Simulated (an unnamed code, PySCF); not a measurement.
# Timings for C4H5N3: r²SCAN and more

C4H5N3 (SMILES Cc1cnnnc1) has 12 atoms, and is taken here as neutral and with spin multiplicity 1.

Neighbour distances: N–N 1.29 Å, C–N 1.32 Å, C–C 1.39 to 1.49 Å, C–H 1.08 to 1.09 Å. Single points, run with the unnamed code. Each one ran with 2 threads of an AMD EPYC 7R43 (Zen 3).
- r²SCAN-D4 (def2-SVP, 123 functions; no search from other starts): 2.5 s; energy −319.19380 hartree
- HF (STO-3G, 40 functions): 0.30 s; energy −313.66334 hartree

Neighbour distances: N–N 1.29 Å, C–N 1.32 Å, C–C 1.39 to 1.49 Å, C–H 1.08 to 1.09 Å. NMR calculation with field gradients and fields on a grid, run with PySCF 2.14.0 (with in-house routines). Settings: pcSseg-1 (144 functions); density fitting; PBE0. Result: mean C shielding 71.6 ppm, mean H shielding 26.62 ppm, HOMO–LUMO gap 5.35 eV.

The r²SCAN-D4/def2-SVP run was launched with `dft run input.yaml --threads 2 --pin off --max-ram 4350MiB --events-out events.jsonl --progress --plain --runs-dir runs`.

Times are wall-clock times, each measured once on a shared host, where other jobs can slow it. The unnamed code was a development build of December 2026, and later builds may differ in speed. Unless noted, its times include a search for a lower state from other starts. Results belong to these settings; their convergence is not shown here.
